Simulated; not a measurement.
# C3H5BrGaN at 3 levels of theory: results, times and hardware

C3H5BrGaN has 11 atoms, and is taken here as neutral and with spin multiplicity 1. A run at the CCSD(T)/def2-SVP level (145 basis functions) needed 2.8 min, on 2 threads of an AMD EPYC (Zen 3).

Neighbour distances include: Ga–Br 2.78 Å, C–Br 1.99 Å, Ga–C 1.97 to 2.00 Å, C–N 1.16 Å. Single points, computed with an electronic-structure code. Hardware for each run: 2 threads of an AMD EPYC (Zen 3).
- MP2 (def2-TZVPP, 290 functions; 22 frozen orbitals): 53 s; energy −4667.86899 hartree, correlation energy −1.18788 hartree
- CCSD(T) (def2-SVP, 145 functions; 22 frozen orbitals): 2.8 min; energy −4666.98365 hartree, correlation energy −1.06350 hartree

No cost ratio is given, since the runs differ in settings.

Another geometry was used too. Neighbour distances include: Ga–Br 2.59 Å, C–Br 2.02 Å, Ga–C 2.03 to 2.05 Å, C–N 1.15 Å. Single point, computed with an electronic-structure code. Settings: def2-SVP (145 functions); no search from other starts. r²SCAN-D4 took 10 s on 2 threads of an AMD EPYC (Zen 3). Result: energy −4670.25895 hartree, HOMO–LUMO gap 5.31 eV.

The CCSD(T)/def2-SVP run was launched with `dft run input.yaml --threads 2 --pin off --max-ram 5220MiB --events-out events.jsonl --progress --plain --runs-dir runs`.

Each time is the wall time of a single run on a shared host, where other jobs can slow it. The times of the program are those of a development build of December 2026. Unless noted, its times include a search for a lower state from other starts. The results hold for the settings shown, and need not be converged.
